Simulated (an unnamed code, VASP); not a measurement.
# How long does r²SCAN take for CsRuSi3?

The system is a crystal of composition CsRuSi3. A run at the r²SCAN level (5 atoms, 4×4×4 k mesh) needed 3.0 s in the unnamed code, on 1 thread of an Intel Xeon 6975P-C (Granite Rapids).

Starting cell: 5 atoms, space group R3m, edges of 4.787 Å, angles of 83.7°, 21.57 Å³ per atom. Relaxation of cell and atoms, computed with VASP 6.6.1. Settings: plane waves to 500 eV with PAW (Cs_sv, Ru_pv, Si); a 12×12×12 k mesh; no spin polarisation; PBE. Result: relaxed volume 21.61 Å³/atom, no gap.

A busy host probably lengthened the run of PBE.

Another cell: 5 atoms, space group Pm-3m, edges of 4.861 Å, angles of 90°, 22.98 Å³ per atom. Single point with forces and stress, run with the unnamed code. Settings: plane waves to 500 eV with PAW; a 4×4×4 k mesh; no spin polarisation. r²SCAN took 3.0 s on 1 thread of an Intel Xeon 6975P-C (Granite Rapids). Result: no gap, pressure −2.4 GPa.

The r²SCAN run was launched with `dft run input.yaml --threads 1 --pin off --max-ram 2560MiB --backend cpu --events-out ev --progress --plain --runs-dir out`.

Each time is the wall time of a single run on a host shared with other jobs, which makes it rough. The unnamed code was a development build of December 2026, and later builds may differ in speed. Results belong to these settings; their convergence is not shown here.
